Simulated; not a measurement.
Al3P4: results and run times by method

Al3P4 has 7 atoms, and is taken here with a charge of −1 and with spin multiplicity 3, which need not be its ground state. A run at the CCSD(T)/def2-SVPD level (168 basis functions) took 2.6 min, on 4 threads of an Arm Neoverse N1, building on an earlier run. Every run below took under five minutes.

Neighbour distances: P–P 2.40 Å, Al–P 2.27 to 2.53 Å, Al–Al 2.62 to 2.77 Å. Single points, run with an electronic-structure code. Settings: unrestricted; no search from other starts; started from an earlier run. Each one ran with 4 threads of an Arm Neoverse N1.

Method     Basis                       Energy (hartree)  Correlation energy (hartree)  Wall time  Notes
PBE-D4     def2-TZVPD (301 functions)  −2091.94357       –                             22 s
r²SCAN-D4  def2-TZVPD (301 functions)  −2092.76655       –                             63 s
HF         def2-TZVPD (301 functions)  −2088.86798       –                             3.0 min
BHLYP-D4   def2-TZVPD (301 functions)  −2092.91312       –                             48 s
PBE0-D4    def2-TZVPD (301 functions)  −2092.10036       –                             45 s
MP2        def2-TZVPD (301 functions)  −2089.65495       −0.78695                      39 s       35 frozen orbitals
CCSD(T)    def2-SVPD (168 functions)   −2088.92331       −0.75582                      2.6 min    35 frozen orbitals

No ratio to PBE-D4/def2-TZVPD is drawn for the higher levels, because of different settings or a start from an earlier run. The T1 diagnostic reaches 0.047, so coupled cluster is less dependable here than usual.

The CCSD(T)/def2-SVPD run was launched with:
    dft run in.yaml --threads 4 --pin off --events-out ev --progress --plain --max-ram 4787MiB

Times are wall-clock times, each measured once on a host shared with other jobs, which makes it rough. The times of the program are those of a development build of December 2026. The results hold for the settings shown, and need not be converged.
